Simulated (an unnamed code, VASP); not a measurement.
# Timings for Al24N24H2O: PBE, HSE06 and more

The system is a slab of composition Al24N24H2O. A run at the HSE06-D3(BJ) level (51 atoms, 1×1×1 k mesh) needed 31 s in the unnamed code, on 8 threads of an Arm Neoverse V2.

Cell: 51 atoms, edges of 9.336, 9.964 and 19.093 Å, angles of 90°. Single points, run with the unnamed code. Settings: a 1×1×1 k mesh; no spin polarisation. Each run used 8 threads of an Arm Neoverse V2.

| Method | Basis | Gap (eV) | Largest force (eV/Å) | Wall time | Notes |
| --- | --- | --- | --- | --- | --- |
| PBE-D3(BJ) | PAW, 420 eV | 1.39 | 2.737 | 3.1 s | also forces |
| RPBE | PAW, 420 eV | 1.40 | 2.546 | 3.2 s | also forces |
| r²SCAN+rVV10 | PAW, 500 eV | 1.74 | 3.045 | 98 s | also forces |
| HSE06-D3(BJ) | PAW, 420 eV | 2.51 | – | 31 s |  |

No ratio to PBE-D3(BJ) is drawn for r²SCAN+rVV10 or HSE06-D3(BJ), since the runs differ in settings. The gap is 1.12 eV wider with HSE06-D3(BJ) than with PBE-D3(BJ). The forces show that the atoms are well away from equilibrium.

Cell: 51 atoms, edges of 9.336, 9.964 and 19.093 Å, angles of 90°. Its atoms' positions may differ from those above. Single points with forces and stress, computed with VASP 6.6.1. Settings: a 1×1×1 k mesh; no spin polarisation.

| Method | Basis | Gap (eV) | Largest force (eV/Å) | Notes |
| --- | --- | --- | --- | --- |
| PBE-D3(BJ) | PAW (Al, H, N, O), 520 eV | 1.40 | 2.734 |  |
| r²SCAN+rVV10 | PAW (Al, H, N, O), 580 eV | 1.75 | 3.042 |  |
| HSE06-D3(BJ) | PAW (Al, H, N, O), 520 eV | 2.49 | 3.328 | PRECFOCK = Fast; also fields on a grid |

From PBE-D3(BJ) to HSE06-D3(BJ) the gap goes from 1.40 to 2.49 eV. The forces show that the atoms are well away from equilibrium.

The HSE06-D3(BJ) (unnamed code) run was launched with `dft run input.yaml --threads 8 --pin off --max-ram 15360MiB --backend cpu --events-out ev --progress --plain --runs-dir out`.

Times are wall-clock times, each measured once on a shared host, where other jobs can slow it. The unnamed code was a development build of December 2026, and later builds may differ in speed. Gaps lie between the cell's highest filled and lowest empty level on the k mesh. The results hold for the settings shown, and need not be converged.
